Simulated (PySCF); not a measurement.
# The cost of calculations on C7H6F3

C7H6F3 (SMILES FC(F)(F)Cc1cc[cH-]c1) has 16 atoms, and is taken here with a charge of −1 and with spin multiplicity 1. An NMR calculation at the PBE0/pcSseg-1 level (200 basis functions) needed 70 s in PySCF, on 1 thread of an Arm Neoverse N1.

Neighbour distances: C–F 1.34 to 1.38 Å, C–C 1.39 to 1.51 Å, C–H 1.08 to 1.10 Å. NMR calculations, computed with PySCF 2.14.0 (with in-house routines). Settings: density fitting.
- PBE0 (pcSseg-1, 200 functions; also fields on a grid): 70 s on 1 thread of an Arm Neoverse N1; mean C shielding 87.0 ppm, mean H shielding 26.92 ppm, HOMO–LUMO gap 5.89 eV
- mPW1PW91 (ANO-RCC-VDZP, 170 functions): 69 s on 1 thread of an Intel Xeon at 2.7 GHz; mean C shielding 93.6 ppm, mean H shielding 26.87 ppm, HOMO–LUMO gap 4.32 eV

No cost ratio is given, since the runs differ in hardware and settings.

Times are wall-clock times, each measured once on a host shared with other jobs, which makes it rough. Results belong to these settings; their convergence is not shown here.
